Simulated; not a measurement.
# How long does HSE06 take for Al3Bi2N?

The system is a crystal of composition Al3Bi2N. A run at the HSE06 level (6 atoms, 4×4×4 k mesh) finished in 78 s, on 4 threads of an Arm Neoverse V1. Every run below took under five minutes.

Cell: 6 atoms, space group Imm2, edges of 7.024 Å, angles of 147.5°, 58.3° and 133°, 22.50 Å³ per atom. Single points with forces, stress and fields on a grid, computed with an electronic-structure code. Settings: no spin polarisation. Each run used 4 threads of an Arm Neoverse V1.

| Method | Basis | k mesh | Gap (eV) | Pressure (GPa) | Largest force (eV/Å) | Wall time |
| --- | --- | --- | --- | --- | --- | --- |
| r²SCAN | PAW, 500 eV | 6×6×6 | none | 0.0 | 0.068 | 15 s |
| HSE06 | PAW, 420 eV | 4×4×4 | none | −0.9 | 0.138 | 78 s |

No ratio is drawn from the two times, since the runs differ in settings.

The HSE06 run was launched with `dft run input.yaml --threads 4 --pin off --max-ram 4608MiB --backend cpu --events-out ev --progress --plain --runs-dir out`.

Times are wall-clock times, each measured once on a shared host, where other jobs can slow it. The program was a development build of December 2026, and later builds may differ in speed. The 4×4×4 mesh is coarse, and a denser one would cost more. The results hold for the settings shown, and need not be converged.
